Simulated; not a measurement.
# What r²SCAN and CCSD(T) cost for C4H9BeCl

C4H9BeCl (SMILES CC(C)[CH2][Be][Cl]) has 15 atoms, and is taken here as neutral and with spin multiplicity 1. A run at the CCSD(T)/def2-SVP level (128 basis functions) needed 29 s, on 2 threads of an Arm Neoverse V1.

Neighbour distances: Be–Cl 1.82 Å, C–C 1.53 to 1.55 Å, Be–C 1.67 Å, C–H 1.10 to 1.11 Å. Single points, run with an electronic-structure code. Each run used 2 threads of an Arm Neoverse V1.

| Method | Basis | Energy (hartree) | Correlation energy (hartree) | HOMO–LUMO gap (eV) | Dipole (D) | Wall time | Notes |
| --- | --- | --- | --- | --- | --- | --- | --- |
| PBE0 | def2-SVPD (191 functions) | −632.23861 | – | 8.06 | 1.41 | 8.7 s | also forces |
| MP2 | def2-TZVPP (311 functions) | −631.96431 | −0.96241 | – | – | 12 s | 9 frozen orbitals |
| CCSD(T) | def2-SVP (128 functions) | −631.49225 | −0.83312 | – | – | 29 s | 9 frozen orbitals |

No ratio to PBE0/def2-SVPD is drawn for MP2/def2-TZVPP or CCSD(T)/def2-SVP, since the runs differ in settings.

Another geometry was used too. Neighbour distances: Be–Cl 1.76 Å, C–C 1.53 to 1.54 Å, Be–C 1.74 Å, C–H 1.09 Å. Single point, run with an electronic-structure code. Settings: def2-SVP (128 functions); no search from other starts. r²SCAN-D4 took 3.3 s on 2 threads of an Arm Neoverse V1. Result: energy −632.44898 hartree.

The CCSD(T)/def2-SVP run was launched with `dft run input.yaml --threads 2 --pin off --max-ram 4350MiB --events-out events.jsonl --progress --plain --runs-dir runs`.

Times are wall-clock times, each measured once on a shared host, where other jobs can slow it. The program was a development build of December 2026, and later builds may differ in speed. Unless noted, its times include a search for a lower state from other starts. The results hold for the settings shown, and need not be converged.
